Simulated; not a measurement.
# CH4ClFOSi at 8 levels of theory: results, times and hardware

CH4ClFOSi (SMILES O[SiH](F)CCl) has 9 atoms, and is taken here as neutral and with spin multiplicity 1. A run at the CCSD(T)/def2-TZVPP level (233 basis functions) finished in 1.8 min, on 4 threads of an Arm Neoverse V1.

Neighbour distances include: Si–F 1.59 Å, C–Cl 1.79 Å, Si–O 1.62 Å, Si–C 1.87 Å. Single points, computed with an electronic-structure code. Each one ran with 4 threads of an Arm Neoverse V1.

| Method | Basis | Energy (hartree) | Correlation energy (hartree) | HOMO–LUMO gap (eV) | Dipole (D) | Wall time | Notes |
| --- | --- | --- | --- | --- | --- | --- | --- |
| PBE-D4 | def2-TZVPP (233 functions) | −964.95695 | – | 5.89 | 1.62 | 2.2 s | also forces |
| r²SCAN-D4 | def2-TZVPP (233 functions) | −965.36558 | – | 6.50 | 1.67 | 4.2 s | also forces |
| B3LYP-D4 | def2-TZVPP (233 functions) | −965.57032 | – | 7.81 | 1.72 | 3.9 s | also forces |
| PBE0-D4 | def2-TZVPP (233 functions) | −965.02860 | – | 8.30 | – | 2.6 s |  |
| ωB97X-V | def2-TZVPP (233 functions) | −965.33684 | – | 12.92 | – | 6.5 s |  |
| B2PLYP | def2-TZVPP (233 functions) | −965.13640 | – | – | – | 4.4 s | 13 frozen orbitals |
| MP2 | def2-QZVPP (431 functions) | −964.27189 | −1.05432 | – | – | 16 s | 13 frozen orbitals |
| CCSD(T) | def2-TZVPP (233 functions) | −964.22726 | −1.04237 | – | – | 1.8 min | 13 frozen orbitals |

At the same numerical settings on the same kind of machine, r²SCAN-D4/def2-TZVPP took about 1.9 times as long as PBE-D4/def2-TZVPP, and B3LYP-D4/def2-TZVPP about 1.8 times. No ratio to PBE-D4/def2-TZVPP is drawn for the other higher levels, since the runs differ in settings.

The CCSD(T)/def2-TZVPP run was launched with `dft run in.yaml --threads 4 --pin off --events-out ev --progress --plain --max-ram 10444MiB`.

Each time is the wall time of a single run on a shared host, where other jobs can slow it. The program was a development build of December 2026, and later builds may differ in speed. Unless noted, its times include a search for a lower state from other starts. Results belong to these settings; their convergence is not shown here.
